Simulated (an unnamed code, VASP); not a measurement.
The cost of calculations on PbTeF6

The system is a crystal of composition PbTeF6. A relaxation of cell and atoms at the r²SCAN+rVV10 level (8 atoms, 4×4×4 k mesh) took 51 min in VASP, with 1 MPI rank on an Intel Xeon Platinum 8259CL (Cascade Lake).

Starting cell: 8 atoms, space group Fm-3m, edges of 6.387 Å, angles of 60°, 23.03 Å³ per atom. Relaxation of cell and atoms, run with VASP 6.6.1. Settings: plane waves to 660 eV with PAW (F, Pb_d, Te); a 4×4×4 k mesh; no spin polarisation. r²SCAN+rVV10 took 51 min with 1 MPI rank on an Intel Xeon Platinum 8259CL (Cascade Lake). Result: relaxed volume 22.86 Å³/atom, gap 2.80 eV.

The time of r²SCAN+rVV10 includes a first relaxation with PBE, which took 10 min.

Starting cell: 8 atoms, space group P1, edges of 6.288, 6.409 and 6.308 Å, angles of 60.1°, 60.2° and 60°, 22.52 Å³ per atom. Relaxation of cell and atoms, run with the unnamed code. Further output: fields on a grid. Settings: plane waves to 420 eV with PAW; a 4×4×4 k mesh; no spin polarisation; PBEsol on 4 threads of an Arm Neoverse V1. Result: relaxed volume 22.44 Å³/atom, gap 3.99 eV.

Each step of the r²SCAN+rVV10 run was launched with:
    mpirun -np 1 vasp_std > vasp.out

Each time is the wall time of a single run on a host shared with other jobs, which makes it rough. The unnamed code was a development build of December 2026. Gaps are read on the k mesh, which can miss the band edges. Results belong to these settings; their convergence is not shown here.
